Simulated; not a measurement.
# C2HGe at 13 levels of theory: results, times and hardware

C2HGe has 4 atoms, and is taken here with a charge of +1 and with spin multiplicity 1. A run at the CCSDT(Q)/cc-pVDZ level (60 basis functions) needed 12 s, on 1 thread of an Arm Neoverse V2. Every run below took under a minute.

Neighbour distances: Ge–C 1.97 to 2.00 Å, C–C 1.29 Å, C–H 1.08 Å. Single points, computed with an electronic-structure code. Settings: cc-pVDZ (60 functions). Each one ran with 1 thread of an Arm Neoverse V2.

| Method | Energy (hartree) | Correlation energy (hartree) | Wall time | Notes |
| --- | --- | --- | --- | --- |
| PBE | −2152.95443 | – | 1.6 s | unrestricted |
| revPBE | −2153.19536 | – | 1.6 s | unrestricted |
| r²SCAN | −2153.29951 | – | 7.0 s | unrestricted; also forces |
| HF | −2151.26329 | – | 3.8 s | unrestricted |
| B3LYP | −2153.41098 | – | 2.6 s | unrestricted |
| PBE0 | −2153.00433 | – | 3.3 s | unrestricted; also forces |
| ωB97M-V | −2153.23069 | – | 12 s | unrestricted; also forces |
| B2PLYP | −2152.87450 | – | 4.5 s | 16 frozen orbitals; unrestricted |
| MP2 | −2168.72970 | −0.32127 | 0.60 s | 11 frozen orbitals; no search from other starts; scalar-relativistic |
| RPA@PBE | −2151.73360 | −0.50460 | 2.6 s | 16 frozen orbitals; unrestricted |
| MRCISD+Q(8,8) | −2151.60836 | – | 17 s | frozen core |
| CCSD(T) | −2151.62688 | −0.36383 | 1.1 s | 11 frozen orbitals; no search from other starts |
| CCSDT(Q) | −2151.61132 | −0.34826 | 12 s | 16 frozen orbitals |

With matching settings and hardware, CCSDT(Q) took about 0.71 times as long as MRCISD+Q(8,8). A ratio under one can come from fewer iterations or a quieter host. No ratio to MRCISD+Q(8,8) is drawn for CCSD(T), since the runs differ in settings.

The CCSDT(Q) run was launched with `dft run in.yaml --threads 1 --pin off --events-out ev --progress --plain --max-ram 2393MiB`.

Times are wall-clock times, each measured once on a host shared with other jobs, which makes it rough. The program was a development build of December 2026, and later builds may differ in speed. Unless noted, its times include a search for a lower state from other starts. Results belong to these settings; their convergence is not shown here.
